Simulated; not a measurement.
# How long does CCSD(T) take for C2H5ClF2Si?

C2H5ClF2Si (SMILES C[Si](F)(F)CCl) has 11 atoms, and is taken here as neutral and with spin multiplicity 1. A run at the CCSD(T)/def2-TZVPP level (278 basis functions) finished in 5.1 min, on 4 threads of an Arm Neoverse V2. Every run below took under ten minutes.

Neighbour distances: Si–F 1.59 Å, C–Cl 1.79 Å, Si–C 1.84 to 1.87 Å, C–H 1.09 Å. Single points, computed with an electronic-structure code. Each run used 4 threads of an Arm Neoverse V2.

| Method | Basis | Energy (hartree) | Correlation energy (hartree) | HOMO–LUMO gap (eV) | Dipole (D) | Wall time | Notes |
| --- | --- | --- | --- | --- | --- | --- | --- |
| BLYP-D4 | def2-TZVPP (278 functions) | −1028.86374 | – | 6.02 | – | 2.2 s |  |
| revPBE-D4 | def2-TZVPP (278 functions) | −1028.69172 | – | 6.08 | – | 2.2 s |  |
| B97M-V | def2-TZVPP (278 functions) | −1028.65101 | – | 6.76 | – | 11 s |  |
| r²SCAN-D4 | def2-TZVPP (278 functions) | −1028.73068 | – | 6.65 | 1.66 | 6.0 s | also forces |
| HSE06-D4 | def2-TZVPP (278 functions) | −1028.33131 | – | 7.71 | – | 4.1 s |  |
| PBE0-D4 | def2-TZVPP (278 functions) | −1028.35898 | – | 8.50 | – | 3.7 s |  |
| ωB97X-V | def2-TZVPP (278 functions) | −1028.71052 | – | 13.16 | – | 8.5 s |  |
| PBE-QIDH | def2-TZVPP (278 functions) | −1028.15483 | – | – | – | 6.5 s | 14 frozen orbitals |
| MP2 | def2-QZVPP (518 functions) | −1027.55982 | −1.25134 | – | – | 25 s | 14 frozen orbitals |
| RPA@PBE | def2-TZVPP (278 functions) | −1028.03109 | −1.82915 | – | – | 6.5 s | 14 frozen orbitals |
| CCSD(T) | def2-TZVPP (278 functions) | −1027.51015 | −1.23708 | – | – | 5.1 min | 14 frozen orbitals |

On like hardware and at like settings, PBE-QIDH/def2-TZVPP took about 2.9 times as long as BLYP-D4/def2-TZVPP, RPA@PBE/def2-TZVPP about 2.9 times and CCSD(T)/def2-TZVPP about 140 times. No ratio to BLYP-D4/def2-TZVPP is drawn for r²SCAN-D4/def2-TZVPP or MP2/def2-QZVPP, since the runs differ in settings.

The CCSD(T)/def2-TZVPP run was launched with `dft run in.yaml --threads 4 --pin off --events-out ev --progress --plain --max-ram 10444MiB`.

Each time is the wall time of a single run on a host shared with other jobs, which makes it rough. The times of the program are those of a development build of December 2026. Unless noted, its times include a search for a lower state from other starts. Results belong to these settings; their convergence is not shown here.
